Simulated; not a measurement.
# The cost of calculations on CaLaFeO4

The system is a crystal of composition CaLaFeO4. A run at the r²SCAN level (7 atoms, 14×14×14 k mesh) took 35 min, on 2 threads of an Arm Neoverse N1.

Cell: 7 atoms, space group I4mm, edges of 6.735 Å, angles of 146.3°, 146.3° and 48.4°, 13.39 Å³ per atom. Single points with forces, stress and populations, run with an electronic-structure code. Settings: spin-polarised.
- LDA+U (plane waves to 420 eV with PAW; 7×7×7 mesh; U = 5 eV on Fe): 16 s on 4 threads of an Arm Neoverse V2; gap 0.21 eV, pressure −9.1 GPa, largest force 0.169 eV/Å, net moment 5.00 μB
- r²SCAN (plane waves to 500 eV with PAW; 14×14×14 mesh; also analysis of states): 35 min on 2 threads of an Arm Neoverse N1; no gap, pressure −4.1 GPa, net moment 4.78 μB

No ratio is drawn from the two times, since the runs differ in hardware and settings.

The r²SCAN run was launched with `dft run input.yaml --threads 2 --pin off --max-ram 5120MiB --backend cpu --events-out ev --progress --plain --runs-dir out`.

Each time is the wall time of a single run on a shared host, where other jobs can slow it. The program was a development build of December 2026, and later builds may differ in speed. With spin, its times can include a search for a lower state. Gaps are read on the k mesh, which can miss the band edges. Some runs may not have reached the lowest state. Results belong to these settings; their convergence is not shown here.
